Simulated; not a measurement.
# Timings for SnSi2Cl: HF and r²SCAN

SnSi2Cl (SMILES [Si]#[Si][Sn][Cl]) has 4 atoms, and is taken here as neutral and with spin multiplicity 2. A run at the r²SCAN-D4/def2-SVP level (80 basis functions) took 15 s, on 1 thread of an AMD EPYC (Zen 3). Every run below took under a minute.

Neighbour distances: Sn–Cl 2.45 Å, Sn–Si 2.51 Å, Si–Si 2.20 Å. Single points, computed with an electronic-structure code. Settings: unrestricted. Hardware for each run: 1 thread of an AMD EPYC (Zen 3).
- r²SCAN-D4 (def2-SVP, 80 functions; no search from other starts; core potential): 15 s; energy −1253.12334 hartree
- HF (STO-3G, 54 functions): 51 s; energy −6989.00189 hartree

No cost ratio is given, since the runs differ in settings. ⟨S²⟩ of the unrestricted determinant reaches 1.61, against 0.75 for a pure spin state.

The r²SCAN-D4/def2-SVP run was launched with `dft run input.yaml --threads 1 --pin off --max-ram 2610MiB --events-out events.jsonl --progress --plain --runs-dir runs`.

Times are wall-clock times, each measured once on a host shared with other jobs, which makes it rough. The program was a development build of December 2026, and later builds may differ in speed. Unless noted, its times include a search for a lower state from other starts. Results belong to these settings; their convergence is not shown here.
